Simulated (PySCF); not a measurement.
# How long does PBE0 take for C4H7O2?

C4H7O2 (SMILES C=C([O-])COC) has 13 atoms, and is taken here with a charge of −1 and with spin multiplicity 1. An NMR calculation at the PBE0/pcSseg-1 level (137 basis functions) took 14 s in PySCF, on 1 thread of an Intel Xeon Platinum 8488C (Sapphire Rapids).

Neighbour distances: C–O 1.27 to 1.43 Å, C–C 1.36 to 1.56 Å, C–H 1.08 to 1.10 Å. NMR calculations with field gradients, computed with PySCF 2.14.0 (with in-house routines). Settings: density fitting.
- LDA (ANO-RCC-VDZP, 119 functions; also a triplet excitation): 55 s on 1 thread of an Arm Neoverse V1; mean C shielding 98.2 ppm, mean H shielding 27.79 ppm, HOMO–LUMO gap 2.19 eV
- PW91 (def2-SVP, 119 functions; also a triplet excitation): 15 s on 1 thread of an Arm Neoverse V1; mean C shielding 106.1 ppm, mean H shielding 28.68 ppm, HOMO–LUMO gap 3.47 eV
- PBE0 (pcSseg-1, 137 functions): 14 s on 1 thread of an Intel Xeon Platinum 8488C (Sapphire Rapids); mean C shielding 95.8 ppm, mean H shielding 28.54 ppm, HOMO–LUMO gap 5.30 eV

No ratio to LDA/ANO-RCC-VDZP is drawn for PBE0/pcSseg-1, since the runs differ in hardware and settings.

Times are wall-clock times, each measured once on a shared host, where other jobs can slow it. The results hold for the settings shown, and need not be converged.
